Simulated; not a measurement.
# How long does CCSD(T) take for C2HAlLi?

C2HAlLi (SMILES [CH]1[Li]2[Al][C]12) has 5 atoms, and is taken here as neutral and with spin multiplicity 2. A run at the CCSD(T)/def2-TZVP level (119 basis functions) needed 20 s, on 2 threads of an Arm Neoverse V1.

Neighbour distances include: Al–C 2.01 Å, Li–Al 2.88 Å, C–C 1.25 Å, Li–C 2.05 to 2.11 Å. Single points, run with an electronic-structure code. Settings: unrestricted. Hardware for each run: 2 threads of an Arm Neoverse V1.
- PBE0 (def2-TZVPD, 143 functions; also forces): 5.7 s; energy −326.47875 hartree, dipole 5.48 D
- CCSD(T) (def2-TZVP, 119 functions; 7 frozen orbitals): 20 s; energy −326.07838 hartree, correlation energy −0.43761 hartree

No cost ratio is given, since the runs differ in settings.

The CCSD(T)/def2-TZVP run was launched with `dft run input.yaml --threads 2 --pin off --max-ram 4350MiB --events-out events.jsonl --progress --plain --runs-dir runs`.

Times are wall-clock times, each measured once on a host shared with other jobs, which makes it rough. The times of the program are those of a development build of December 2026. Unless noted, its times include a search for a lower state from other starts. The results hold for the settings shown, and need not be converged.
